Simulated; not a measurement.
# Timings for CClSi: PBE, CCSD(T) and more

CClSi has 3 atoms, and is taken here with a charge of +1 and with spin multiplicity 5, which need not be its ground state. A run at the CCSD(T)/def2-QZVPP level (197 basis functions) needed 32 s, on 4 threads of an Arm Neoverse V2. Every run below took under a minute.

Neighbour distances: Si–Cl 2.08 Å, Si–C 1.86 Å. Single points, run with an electronic-structure code. Settings: unrestricted.

| Method | Basis | Energy (hartree) | Correlation energy (hartree) | Wall time | Hardware | Notes |
| --- | --- | --- | --- | --- | --- | --- |
| LDA | cc-pVDZ (50 functions) | −784.22541 | – | 0.87 s | 1 thread, Intel Xeon 6975P-C (Granite Rapids) |  |
| PBE | cc-pVDZ (50 functions) | −786.86209 | – | 1.8 s | 1 thread, Intel Xeon 6975P-C (Granite Rapids) |  |
| r²SCAN | cc-pVDZ (50 functions) | −787.17739 | – | 1.5 s | 1 thread, Intel Xeon 6975P-C (Granite Rapids) |  |
| HF | cc-pVDZ (50 functions) | −785.85218 | – | 0.33 s | 1 thread, Intel Xeon 6975P-C (Granite Rapids) |  |
| B3LYP | cc-pVDZ (50 functions) | −787.27094 | – | 0.96 s | 1 thread, Intel Xeon 6975P-C (Granite Rapids) |  |
| PBE0 | cc-pVDZ (50 functions) | −786.92637 | – | 0.99 s | 1 thread, Intel Xeon 6975P-C (Granite Rapids) |  |
| ωB97M-V | cc-pVDZ (50 functions) | −787.19027 | – | 3.5 s | 1 thread, Intel Xeon 6975P-C (Granite Rapids) |  |
| B2PLYP | cc-pVDZ (50 functions) | −786.93561 | – | 1.3 s | 1 thread, Intel Xeon 6975P-C (Granite Rapids) | 11 frozen orbitals |
| MP2 | cc-pVDZ (50 functions) | −786.09060 | −0.23842 | 0.33 s | 1 thread, Intel Xeon 6975P-C (Granite Rapids) | 11 frozen orbitals |
| RPA@PBE | cc-pVDZ (50 functions) | −786.27050 | −0.45715 | 2.6 s | 1 thread, Intel Xeon 6975P-C (Granite Rapids) | 11 frozen orbitals |
| CCSD(T) | cc-pVDZ (50 functions) | −786.13559 | −0.28341 | 1.7 s | 1 thread, Intel Xeon 6975P-C (Granite Rapids) | 11 frozen orbitals |
| CCSD(T) | cc-pVTZ (98 functions) | −786.26398 | −0.37090 | 8.0 s | 1 × NVIDIA H100 + 2 threads, AMD EPYC 7R13 (Zen 3) | 11 frozen orbitals; also forces |
| CCSD(T) | def2-QZVPP (197 functions) | −786.30694 | −0.40112 | 32 s | 4 threads, Arm Neoverse V2 | 11 frozen orbitals |
| CCSDT(Q) | cc-pVDZ (50 functions) | −786.13844 | −0.28626 | 24 s | 1 thread, Intel Xeon 6975P-C (Granite Rapids) | 11 frozen orbitals |

No ratio to PBE/cc-pVDZ is drawn for the higher levels, because of different hardware or settings or searches for a lower state. CCSDT(Q)/cc-pVDZ lies 2.85 millihartree below CCSD(T)/cc-pVDZ.

The CCSD(T)/def2-QZVPP run was launched with `dft run in.yaml --threads 4 --pin off --events-out ev --progress --plain --max-ram 9574MiB`.

Times are wall-clock times, each measured once on a host shared with other jobs, which makes it rough. Other jobs may have used the GPU too. The program was a development build of December 2026, and later builds may differ in speed. Unless noted, its times include a search for a lower state from other starts. The results hold for the settings shown, and need not be converged.
